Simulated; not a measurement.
# Timings for Au4Ag2: PBE, RPA@PBE and more

Au4Ag2 has 6 atoms, and is taken here with a charge of +1 and with spin multiplicity 2. A run at the RPA@PBE/def2-TZVP level (240 basis functions) finished in 37 s, on 4 threads of an Arm Neoverse V2, building on an earlier run. Every run below took under a minute.

Neighbour distances: Au–Au 2.63 to 2.77 Å, Au–Ag 2.69 to 2.89 Å, Ag–Ag 2.78 Å. Single points, computed with an electronic-structure code. Settings: def2-TZVP (240 functions); unrestricted; no search from other starts; core potential; started from an earlier run. Hardware for each run: 4 threads of an Arm Neoverse V2.

| Method | Energy (hartree) | Correlation energy (hartree) | Wall time | Notes |
| --- | --- | --- | --- | --- |
| BLYP-D4 | −836.75545 | – | 16 s |  |
| PBE-D4 | −837.06396 | – | 15 s | also forces |
| r²SCAN-D4 | −837.19371 | – | 28 s |  |
| PBE0-D4 | −836.82501 | – | 22 s |  |
| r²SCANh-D4 | −837.05717 | – | 36 s |  |
| MP2 | −834.00805 | −2.69380 | 24 s | no frozen orbitals |
| RPA@PBE | −834.57405 | −3.42209 | 37 s | no frozen orbitals |

No ratio to PBE-D4 is drawn for the higher levels, since the runs differ in settings.

The RPA@PBE run was launched with `dft run in.yaml --threads 4 --pin off --events-out ev --progress --plain --max-ram 4787MiB`.

Each time is the wall time of a single run on a shared host, where other jobs can slow it. The program was a development build of December 2026, and later builds may differ in speed. Results belong to these settings; their convergence is not shown here.
